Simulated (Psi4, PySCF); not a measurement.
# C2H5P at 5 levels of theory: results, times and hardware

C2H5P (SMILES C=CP) has 8 atoms, and is taken here as neutral and with spin multiplicity 1. A run at the CCSD/aug-cc-pVDZ level (118 basis functions) took 55 s in Psi4, on 1 thread of an Intel Xeon Platinum 8375C (Ice Lake).

Neighbour distances: C–P 1.82 Å, C–C 1.32 Å, P–H 1.39 to 1.40 Å, C–H 1.08 Å. Single points, computed with Psi4 1.11. Settings: aug-cc-pVDZ (118 functions).

| Method | Energy (hartree) | Correlation energy (hartree) | HOMO–LUMO gap (eV) | Dipole (D) | Wall time | Hardware | Notes |
| --- | --- | --- | --- | --- | --- | --- | --- |
| ωB97M-V | −420.46594 | – | 9.54 | 0.88 | 2.2 min | 1 thread, Intel Xeon 6975P-C (Granite Rapids) |  |
| B2PLYP | −420.31384 | – | – | – | 22 s | 1 thread, Intel Xeon 6975P-C (Granite Rapids) | 7 frozen orbitals; density fitting for correlation |
| MP3 | −419.80462 | −0.44885 | – | – | 18 s | 1 thread, Intel Xeon 6975P-C (Granite Rapids) | 7 frozen orbitals |
| CCSD | −419.81052 | −0.45475 | – | – | 55 s | 1 thread, Intel Xeon Platinum 8375C (Ice Lake) | 7 frozen orbitals |

No ratio to ωB97M-V is drawn for B2PLYP, MP3 or CCSD, since the runs differ in hardware or settings.

The geometry is the same as above. Single point, run with PySCF 2.14.0. Settings: def2-TZVPP (174 functions). G₀W₀@PBE0 result: HOMO–LUMO gap 11.00 eV.

The GW gap is that between quasiparticle levels.

The CCSD/aug-cc-pVDZ run was launched with `psi4 -n 1 calc.inp calc.out`.

Each time is the wall time of a single run on a host shared with other jobs, which makes it rough. Results belong to these settings; their convergence is not shown here.
